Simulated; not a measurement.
# How long does CCSD(T) take for ZnInBH4O?

ZnInBH4O has 8 atoms, and is taken here with a charge of +1 and with spin multiplicity 2. A run at the CCSD(T)/def2-TZVPP level (232 basis functions) took 35 s, on one NVIDIA H100 GPU and 2 threads of an AMD EPYC 7R13 (Zen 3).

Neighbour distances include: In–O 1.99 Å, In–B 2.24 Å, Zn–O 1.76 Å, In–H 1.73 Å. Single points, run with an electronic-structure code. Settings: unrestricted; core potential.

| Method | Basis | Energy (hartree) | Correlation energy (hartree) | Wall time | Hardware | Notes |
| --- | --- | --- | --- | --- | --- | --- |
| PBE-D4 | def2-TZVPP (232 functions) | −2071.30729 | – | 9.5 s | 2 threads, AMD EPYC 7R13 (Zen 3) |  |
| r²SCAN-D4 | def2-TZVPP (232 functions) | −2071.69746 | – | 23 s | 2 threads, AMD EPYC 7R13 (Zen 3) |  |
| B3LYP-D4 | def2-TZVPP (232 functions) | −2071.82649 | – | 19 s | 2 threads, AMD EPYC 7R13 (Zen 3) |  |
| PBE0-D4 | def2-TZVPP (232 functions) | −2071.31858 | – | 20 s | 2 threads, AMD EPYC 7R13 (Zen 3) |  |
| ωB97M-V | def2-TZVPP (232 functions) | −2071.48356 | – | 85 s | 2 threads, AMD EPYC 7R13 (Zen 3) |  |
| B2PLYP | def2-TZVPP (232 functions) | −2071.10655 | – | 49 s | 2 threads, AMD EPYC 7R13 (Zen 3) | 15 frozen orbitals |
| MP2 | def2-QZVPP (416 functions) | −2069.97319 | −1.31144 | 48 s | 1 × NVIDIA H100 + 2 threads, AMD EPYC 7R13 (Zen 3) | 15 frozen orbitals |
| CCSD(T) | def2-TZVPP (232 functions) | −2069.70686 | −1.09384 | 35 s | 1 × NVIDIA H100 + 2 threads, AMD EPYC 7R13 (Zen 3) | 15 frozen orbitals |

No ratio to PBE-D4/def2-TZVPP is drawn for the higher levels, because of different hardware or settings or searches for a lower state. The T1 diagnostic reaches 0.049, so coupled cluster is less dependable here than usual.

The CCSD(T)/def2-TZVPP run was launched with `dft run in.yaml --threads 2 --pin off --events-out ev --progress --plain --max-ram 32768MiB --backend cuda --devices 0, --max-vram 18GiB`.

Each time is the wall time of a single run on a shared host, where other jobs can slow it. Other jobs may have used the GPU too. The program was a development build of December 2026, and later builds may differ in speed. Unless noted, its times include a search for a lower state from other starts. The results hold for the settings shown, and need not be converged.
